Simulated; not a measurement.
# C2H5AlGe at 2 levels of theory: results, times and hardware

C2H5AlGe has 9 atoms, and is taken here as neutral and with spin multiplicity 1. A run at the r²SCAN-D4/def2-SVP level (103 basis functions) finished in 2.9 s, on 2 threads of an Intel Xeon at 2.5 GHz (Skylake/Cascade Lake).

Neighbour distances include: Al–Ge 2.90 Å, Ge–C 2.43 to 2.44 Å, Al–C 2.03 Å, C–C 1.23 Å. Single points, computed with an electronic-structure code. Each one ran with 2 threads of an Intel Xeon at 2.5 GHz (Skylake/Cascade Lake).
- r²SCAN-D4 (def2-SVP, 103 functions; no search from other starts): 2.9 s; energy −2398.07079 hartree, HOMO–LUMO gap 4.52 eV
- HF (STO-3G, 42 functions): 0.67 s; energy −2368.32779 hartree

No ratio is drawn from the two times, since the runs differ in settings.

The r²SCAN-D4/def2-SVP run was launched with `dft run input.yaml --threads 2 --pin off --max-ram 4350MiB --events-out events.jsonl --progress --plain --runs-dir runs`.

Times are wall-clock times, each measured once on a host shared with other jobs, which makes it rough. The times of the program are those of a development build of December 2026. Unless noted, its times include a search for a lower state from other starts. The results hold for the settings shown, and need not be converged.
